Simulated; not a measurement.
Timings for CH2FS: r²SCAN, CCSD(T) and more

CH2FS (SMILES FC[S-]) has 5 atoms, and is taken here with a charge of −1 and with spin multiplicity 1. A run at the CCSD(T)/def2-TZVPPD level (162 basis functions) took 14 s, on 2 threads of an Arm Neoverse V1. Every run below took under a minute.

Neighbour distances: C–S 1.78 Å, C–F 1.46 Å, C–H 1.10 Å. Single points, run with an electronic-structure code. Hardware for each run: 2 threads of an Arm Neoverse V1.

Method   Basis                        Energy (hartree)  Correlation energy (hartree)  HOMO–LUMO gap (eV)  Wall time  Notes
PBE0     def2-TZVPD (141 functions)   −537.16487        –                             4.44                2.6 s      also forces
CCSD(T)  def2-TZVPPD (162 functions)  −536.74214        −0.66388                      –                   14 s       7 frozen orbitals

No ratio is drawn from the two times, since the runs differ in settings.

Another geometry was used too. Neighbour distances: C–S 1.76 Å, C–F 1.42 Å, C–H 1.10 Å. Single point, computed with an electronic-structure code. Settings: def2-SVPD (86 functions); no search from other starts. r²SCAN-D4 took 1.3 s on 2 threads of an Arm Neoverse V1. Result: energy −537.06532 hartree.

The CCSD(T)/def2-TZVPPD run was launched with:
    dft run input.yaml --threads 2 --pin off --max-ram 4350MiB --events-out events.jsonl --progress --plain --runs-dir runs

Times are wall-clock times, each measured once on a shared host, where other jobs can slow it. The times of the program are those of a development build of December 2026. Unless noted, its times include a search for a lower state from other starts. Results belong to these settings; their convergence is not shown here.
